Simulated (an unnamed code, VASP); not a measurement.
# The cost of calculations on InSi23HO48

The system is a supercell of composition InSi23HO48. A run at the HSE06 level (73 atoms, 1×1×1 k mesh) took 13 min in VASP, on one NVIDIA H100 GPU and 4 MPI ranks on an AMD EPYC 7R13 (Zen 3).

Cell: 73 atoms, edges of 10.042, 10.042 and 11.019 Å, angles of 90°, 90° and 120°, 13.18 Å³ per atom. Single points with forces and stress, run with VASP 6.6.1. Settings: a 1×1×1 k mesh; no spin polarisation.

| Method | Basis | Gap (eV) | Pressure (GPa) | Largest force (eV/Å) | Wall time | Hardware | Notes |
| --- | --- | --- | --- | --- | --- | --- | --- |
| PBE | PAW (H, In_d, O, Si), 520 eV | 4.70 | 1.0 | 0.082 | 59 s | 1 × NVIDIA H100 + 1 MPI rank, AMD EPYC 7R13 (Zen 3) |  |
| r²SCAN | PAW (H, In_d, O, Si), 580 eV | 5.31 | −4.3 | 0.382 | 3.5 min | 1 × NVIDIA H100 + 1 MPI rank, AMD EPYC 7R13 (Zen 3) | also fields on a grid |
| HSE06 | PAW (H, In_d, O, Si), 520 eV | 6.55 | −4.4 | 0.583 | 13 min | 1 × NVIDIA H100 + 4 MPI ranks, AMD EPYC 7R13 (Zen 3) | PRECFOCK = Fast |

No ratio to PBE is drawn for r²SCAN or HSE06, since the runs differ in hardware or settings. From PBE to HSE06 the gap goes from 4.70 to 6.55 eV. The times of r²SCAN and HSE06 include a first step with PBE, which took 50 s and 3.0 min. A busy host probably lengthened the runs of PBE, r²SCAN and HSE06.

The cell is the same as above. Single points with forces, run with the unnamed code. Settings: no spin polarisation. Each one ran with 8 threads of an Arm Neoverse V2.

| Method | Basis | k mesh | Gap (eV) | Largest force (eV/Å) | Notes |
| --- | --- | --- | --- | --- | --- |
| PBE | PAW (an earlier set), 420 eV | 2×2×2 shifted | 4.90 | 0.026 | started from an earlier run; also populations and analysis of states |
| r²SCAN | PAW (an earlier set), 500 eV | 1×1×1 | 5.31 | 0.441 |  |
| HSE06 | PAW (an earlier set), 420 eV | 1×1×1 | 6.55 | 0.623 | started from an earlier run; also populations and analysis of states |

No ratio to PBE is drawn for r²SCAN or HSE06, since the runs differ in settings.

Each step of the HSE06 (VASP) run was launched with `mpirun -np 4 vasp_gam > vasp.out`.

Each time is the wall time of a single run on a host shared with other jobs, which makes it rough. Other jobs may have used the GPU too. The unnamed code was a development build of December 2026. Gaps lie between the cell's highest filled and lowest empty level on the k mesh. The 1×1×1 mesh is coarse, and a denser one would cost more. Results belong to these settings; their convergence is not shown here.
